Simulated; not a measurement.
# Mo17InHS36 at 4 levels of theory: results, times and hardware

The system is a supercell of composition Mo17InHS36 with a charge of −1 per cell. A run at the HSE06 level (55 atoms, 1×1×1 shifted k mesh) finished in 85 s, on one NVIDIA H100 GPU and 2 threads of an AMD EPYC 7R13 (Zen 3), building on an earlier run. Every run below took under five minutes.

Cell: 55 atoms, edges of 9.367, 9.367 and 12.083 Å, angles of 90°, 90° and 120°, 16.69 Å³ per atom. Single points with forces, run with an electronic-structure code. Settings: a 1×1×1 shifted k mesh; spin-polarised; total moment held. Hardware for each run: one NVIDIA H100 GPU and 2 threads of an AMD EPYC 7R13 (Zen 3).
- LDA (plane waves to 420 eV with PAW (an earlier set)): 12 s; gap 0.12 eV, largest force 0.456 eV/Å, net moment 1.00 μB
- PBE (plane waves to 550 eV with PAW (an earlier set)): 6.8 s; gap 0.20 eV, largest force 0.020 eV/Å, net moment 1.00 μB
- r²SCAN (plane waves to 500 eV with PAW (an earlier set)): 12 s; gap 0.36 eV, largest force 0.369 eV/Å, net moment 1.00 μB
- HSE06 (plane waves to 420 eV with PAW (an earlier set); started from an earlier run; also populations, field gradients and analysis of states): 85 s; largest force 0.619 eV/Å

No ratio to PBE is drawn for r²SCAN or HSE06, since the runs differ in settings. At one k point in this cell, the results of HSE06 may be off.

Each time is the wall time of a single run on a shared host, where other jobs can slow it. Other jobs may have used the GPU too. The program was a development build of December 2026, and later builds may differ in speed. With spin, its times can include a search for a lower state. Gaps lie between the cell's highest filled and lowest empty level on the k mesh. The 1×1×1 mesh is coarse, and a denser one would cost more. Results belong to these settings; their convergence is not shown here.
